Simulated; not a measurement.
What PBE and CCSD(T) cost for C9H8

C9H8 has 17 atoms, and is taken here with a charge of +1 and with spin multiplicity 2. A run at the CCSD(T)/def2-TZVPP level (391 basis functions) finished in 5.9 min, on one NVIDIA H100 GPU and 2 threads of an AMD EPYC 7R13 (Zen 3).

Neighbour distances: C–C 1.34 to 1.50 Å, C–H 1.08 to 1.10 Å. Single points, run with an electronic-structure code. Settings: unrestricted. Each run used one NVIDIA H100 GPU and 2 threads of an AMD EPYC 7R13 (Zen 3).

Method     Basis                       Energy (hartree)  Correlation energy (hartree)  Wall time  Notes
PBE-D4     def2-TZVPP (391 functions)  −347.15338        –                             11 s
r²SCAN-D4  def2-TZVPP (391 functions)  −347.39512        –                             13 s
B3LYP-D4   def2-TZVPP (391 functions)  −347.62720        –                             8.5 s
PBE0-D4    def2-TZVPP (391 functions)  −347.18810        –                             7.5 s
ωB97M-V    def2-TZVPP (391 functions)  −347.44577        –                             22 s
B2PLYP     def2-TZVPP (391 functions)  −347.27765        –                             15 s       9 frozen orbitals
MP2        def2-QZVPP (753 functions)  −346.76900        −1.41816                      24 s       9 frozen orbitals
CCSD(T)    def2-TZVPP (391 functions)  −346.80617        −1.46951                      5.9 min    9 frozen orbitals

No ratio to PBE-D4/def2-TZVPP is drawn for the higher levels, because of different settings or searches for a lower state. ⟨S²⟩ of the unrestricted determinant reaches 1.11, against 0.75 for a pure spin state.

The CCSD(T)/def2-TZVPP run was launched with:
    dft run in.yaml --threads 2 --pin off --events-out ev --progress --plain --max-ram 32768MiB --backend cuda --devices 0, --max-vram 18GiB

Times are wall-clock times, each measured once on a host shared with other jobs, which makes it rough. Other jobs may have used the GPU too. The times of the program are those of a development build of December 2026. Unless noted, its times include a search for a lower state from other starts. Results belong to these settings; their convergence is not shown here.
